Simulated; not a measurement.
# How long does CCSD(T) take for C2H5NOSi?

C2H5NOSi (SMILES C1=NCO[SiH2]1) has 10 atoms, and is taken here as neutral and with spin multiplicity 1. A run at the CCSD(T)/def2-TZVPP level (236 basis functions) took 73 s, on 4 threads of an Arm Neoverse V2. Every run below took under five minutes.

Neighbour distances include: Si–O 1.65 Å, Si–C 1.88 Å, C–O 1.42 Å, C–N 1.27 to 1.44 Å. Single points, run with an electronic-structure code. Hardware for each run: 4 threads of an Arm Neoverse V2.

| Method | Basis | Energy (hartree) | Correlation energy (hartree) | HOMO–LUMO gap (eV) | Dipole (D) | Wall time | Notes |
| --- | --- | --- | --- | --- | --- | --- | --- |
| PBE-D4 | def2-TZVPP (236 functions) | −498.40012 | – | 4.12 | 0.69 | 1.8 s | also forces |
| r²SCAN-D4 | def2-TZVPP (236 functions) | −498.65140 | – | 4.57 | 0.76 | 3.4 s | also forces |
| B3LYP-D4 | def2-TZVPP (236 functions) | −498.82648 | – | 6.14 | 0.90 | 2.9 s | also forces |
| PBE0-D4 | def2-TZVPP (236 functions) | −498.43546 | – | 6.60 | – | 1.8 s |  |
| ωB97X-V | def2-TZVPP (236 functions) | −498.67995 | – | 11.32 | – | 5.5 s |  |
| B2PLYP | def2-TZVPP (236 functions) | −498.50990 | – | – | – | 3.7 s | 9 frozen orbitals |
| MP2 | def2-QZVPP (448 functions) | −497.94954 | −0.93097 | – | – | 16 s | 9 frozen orbitals |
| CCSD(T) | def2-TZVPP (236 functions) | −497.93951 | −0.93980 | – | – | 73 s | 9 frozen orbitals |

With matching settings and hardware, r²SCAN-D4/def2-TZVPP took about 1.9 times as long as PBE-D4/def2-TZVPP, and B3LYP-D4/def2-TZVPP about 1.7 times. No ratio to PBE-D4/def2-TZVPP is drawn for the other higher levels, since the runs differ in settings.

Neighbour distances at the start include: Si–O 1.70 Å, Si–C 1.91 Å, C–O 1.42 Å, C–N 1.29 to 1.45 Å. Geometry optimisations, run with an electronic-structure code.

| Method | Basis | Energy (hartree) | Dipole (D) | Wall time | Hardware |
| --- | --- | --- | --- | --- | --- |
| r²SCAN-D4 | def2-SVP (99 functions) | −498.30013 | 0.80 | 34 s | 1 thread, Arm Neoverse V2 |
| PBE0-D4 | def2-TZVP (191 functions) | −498.43405 | 0.88 | 15 s | 4 threads, Arm Neoverse V2 |

No cost ratio is given, since the runs differ in hardware and settings.

The CCSD(T)/def2-TZVPP run was launched with `dft run in.yaml --threads 4 --pin off --events-out ev --progress --plain --max-ram 10444MiB`.

Each time is the wall time of a single run on a shared host, where other jobs can slow it. The program was a development build of December 2026, and later builds may differ in speed. Unless noted, its times include a search for a lower state from other starts. The results hold for the settings shown, and need not be converged.
